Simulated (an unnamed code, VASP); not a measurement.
# How long does r²SCAN take for BaTe2?

The system is a crystal of composition BaTe2. A relaxation of cell and atoms at the r²SCAN level (6 atoms, 4×4×2 k mesh) finished in 3.0 min in the unnamed code, on 1 thread of an Intel Xeon Platinum 8488C (Sapphire Rapids).

Starting cell: 6 atoms, space group C2/c, edges of 5.801, 5.801 and 10.019 Å, angles of 114.9°, 114.9° and 54.2°, 40.13 Å³ per atom. Relaxation of cell and atoms, computed with the unnamed code. Settings: plane waves to 500 eV with PAW; a 4×4×2 k mesh; no spin polarisation. r²SCAN took 3.0 min on 1 thread of an Intel Xeon Platinum 8488C (Sapphire Rapids). Result: relaxed volume 42.21 Å³/atom, gap 0.72 eV.

Another cell: 6 atoms, space group C2/c, edges of 5.856, 5.856 and 9.517 Å, angles of 115.3°, 115.3° and 51.9°, 37.70 Å³ per atom. Single point with forces, stress and fields on a grid, run with VASP 6.6.1. Settings: plane waves to 500 eV with PAW (Ba_sv, Te); an 8×8×4 k mesh; no spin polarisation; LDA. Result: gap 0.23 eV, pressure 0.4 GPa, largest force 0.015 eV/Å.

A busy host probably lengthened the run of LDA.

The r²SCAN run was launched with `dft run input.yaml --threads 1 --pin off --max-ram 2560MiB --backend cpu --events-out ev --progress --plain --runs-dir out`.

Times are wall-clock times, each measured once on a host shared with other jobs, which makes it rough. The times of the unnamed code are those of a development build of December 2026. Gaps are read on the k mesh, which can miss the band edges. Results belong to these settings; their convergence is not shown here.
